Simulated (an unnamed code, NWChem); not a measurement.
# Timings for C2H2FNS: BLYP, CCSD(T) and more

C2H2FNS (SMILES FC1(S)C=N1) has 7 atoms, and is taken here as neutral and with spin multiplicity 1. A run at the CCSD(T)/def2-TZVPP level (194 basis functions) took 95 s in the unnamed code, on 2 threads of an Arm Neoverse V1.

Neighbour distances include: C–S 1.77 Å, C–F 1.36 Å, C–N 1.26 to 1.47 Å, C–C 1.42 Å. Single points, computed with the unnamed code. Hardware for each run: 2 threads of an Arm Neoverse V1.

| Method | Basis | Energy (hartree) | Correlation energy (hartree) | HOMO–LUMO gap (eV) | Dipole (D) | Wall time | Notes |
| --- | --- | --- | --- | --- | --- | --- | --- |
| BLYP-D4 | def2-TZVPP (194 functions) | −630.18863 | – | 3.71 | – | 2.1 s |  |
| revPBE-D4 | def2-TZVPP (194 functions) | −630.10630 | – | 3.77 | – | 2.2 s |  |
| B97M-V | def2-TZVPP (194 functions) | −630.08054 | – | 4.43 | – | 10 s |  |
| r²SCAN-D4 | def2-TZVPP (194 functions) | −630.08318 | – | 4.20 | 1.68 | 6.0 s | also forces |
| HSE06-D4 | def2-TZVPP (194 functions) | −629.82351 | – | 5.38 | – | 3.6 s |  |
| PBE0-D4 | def2-TZVPP (194 functions) | −629.84196 | – | 6.18 | – | 3.2 s |  |
| r²SCANh-D4 | def2-TZVPP (194 functions) | −630.06708 | – | 5.11 | – | 6.0 s |  |
| B2PLYP | def2-TZVPP (194 functions) | −629.93578 | – | – | – | 6.0 s | 9 frozen orbitals |
| MP2 | def2-QZVPP (358 functions) | −629.35721 | −1.00214 | – | – | 20 s | 9 frozen orbitals |
| RPA@PBE | def2-TZVPP (194 functions) | −629.72288 | −1.44583 | – | – | 5.0 s | 9 frozen orbitals |
| CCSD(T) | def2-TZVPP (194 functions) | −629.32740 | −0.99363 | – | – | 95 s | 9 frozen orbitals |

At the same numerical settings on the same kind of machine, B2PLYP/def2-TZVPP took about 2.9 times as long as BLYP-D4/def2-TZVPP, RPA@PBE/def2-TZVPP about 2.4 times and CCSD(T)/def2-TZVPP about 45 times. No ratio to BLYP-D4/def2-TZVPP is drawn for r²SCAN-D4/def2-TZVPP or MP2/def2-QZVPP, since the runs differ in settings.

Neighbour distances include: C–S 1.77 Å, C–F 1.36 Å, C–N 1.26 to 1.47 Å, C–C 1.42 Å. Single points, run with NWChem 7.3.0.

| Method | Basis | Energy (hartree) | Correlation energy (hartree) | HOMO–LUMO gap (eV) | Dipole (D) | Hardware | Notes |
| --- | --- | --- | --- | --- | --- | --- | --- |
| SVWN5 | 6-31+G* (98 functions) | −626.95962 | – | 3.63 | 1.60 | 1 thread, Intel Xeon 6975P-C (Granite Rapids) | also forces |
| HF | def2-SVP (84 functions) | −627.91481 | – | 13.68 | 1.90 | 1 thread, Intel Xeon 6975P-C (Granite Rapids) | also forces |
| PBE0 | def2-SVP (84 functions) | −629.42780 | – | 6.26 | 1.54 | 1 thread, Intel Xeon 6975P-C (Granite Rapids) | also forces |
| MP2 | 6-31G* (78 functions) | −628.89728 | −0.69833 | – | – | 1 thread, AMD EPYC 9R14 (Zen 4) | 9 frozen orbitals; also forces |
| CCSD | 3-21G (53 functions) | −625.41592 | −0.48567 | – | – | 1 thread, AMD EPYC 9R14 (Zen 4) | 9 frozen orbitals |

No ratio to SVWN5/6-31+G* is drawn for PBE0/def2-SVP, MP2/6-31G* or CCSD/3-21G, since the runs differ in hardware or settings.

The CCSD(T)/def2-TZVPP run was launched with `dft run in.yaml --threads 2 --pin off --events-out ev --progress --plain --max-ram 4352MiB`.

Times are wall-clock times, each measured once on a host shared with other jobs, which makes it rough. The unnamed code was a development build of December 2026, and later builds may differ in speed. Unless noted, its times include a search for a lower state from other starts. The results hold for the settings shown, and need not be converged.
